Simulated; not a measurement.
# What PBEsol and HSE06 cost for Ga48BiO71

The system is a supercell of composition Ga48BiO71. A run at the HSE06 level (120 atoms, 1×1×1 shifted k mesh) took 1.8 min, on one NVIDIA GB200 GPU and 8 threads of an Arm Neoverse V2.

Cell: 120 atoms, edges of 12.277, 9.142 and 11.621 Å, angles of 90°, 103.7° and 90°, 10.56 Å³ per atom. Single point with forces, populations and analysis of states, run with an electronic-structure code. Settings: plane waves to 420 eV with PAW; a 1×1×1 shifted k mesh; spin-polarised; symmetry off. HSE06 took 1.8 min on one NVIDIA GB200 GPU and 8 threads of an Arm Neoverse V2. Result: gap 1.47 eV, largest force 0.319 eV/Å, net moment 1.00 μB.

Starting cell: 120 atoms, edges of 12.277, 9.142 and 11.621 Å, angles of 90°, 103.7° and 90°, 10.56 Å³ per atom. Its atoms' positions may differ from those above. Relaxation of the atoms, run with an electronic-structure code. Further output: populations. Settings: plane waves to 420 eV with PAW; a 1×1×1 shifted k mesh; spin-polarised; symmetry off. PBEsol took 31 s on one NVIDIA GB200 GPU and 8 threads of an Arm Neoverse V2. Result: gap 0.44 eV, net moment 1.00 μB.

The HSE06 run was launched with `dft run in.yaml --threads 8 --pin off --max-ram 118750MiB --runs-dir r --events-out ev --progress --plain --backend cuda --devices 0, --max-vram 170GiB`.

Each time is the wall time of a single run on a shared host, where other jobs can slow it. Other jobs may have used the GPU too. The program was a development build of December 2026, and later builds may differ in speed. With spin, its times can include a search for a lower state. Gaps lie between the cell's highest filled and lowest empty level on the k mesh. Results belong to these settings; their convergence is not shown here.
